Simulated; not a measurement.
# What HF and r²SCAN cost for ZnSi2H4

ZnSi2H4 has 7 atoms, and is taken here as neutral and with spin multiplicity 1. A run at the r²SCAN-D4/def2-SVP level (87 basis functions) took 2.0 s, on 1 thread of an AMD EPYC 9R45 (Zen 5). Every run below took under ten seconds.

Neighbour distances: Zn–Si 2.35 Å, Si–H 1.46 to 1.47 Å. No bond of normal length joins SiH4 and ZnSi, which come within 3.21 Å. Single points, computed with an electronic-structure code. Each run used 1 thread of an AMD EPYC 9R45 (Zen 5).
- r²SCAN-D4 (def2-SVP, 87 functions; no search from other starts): 2.0 s; energy −2360.10030 hartree
- HF (STO-3G, 40 functions): 0.92 s; energy −2330.65215 hartree

No cost ratio is given, since the runs differ in settings.

The r²SCAN-D4/def2-SVP run was launched with `dft run input.yaml --threads 1 --pin off --max-ram 2610MiB --events-out events.jsonl --progress --plain --runs-dir runs`.

Times are wall-clock times, each measured once on a host shared with other jobs, which makes it rough. The times of the program are those of a development build of December 2026. Unless noted, its times include a search for a lower state from other starts. The results hold for the settings shown, and need not be converged.
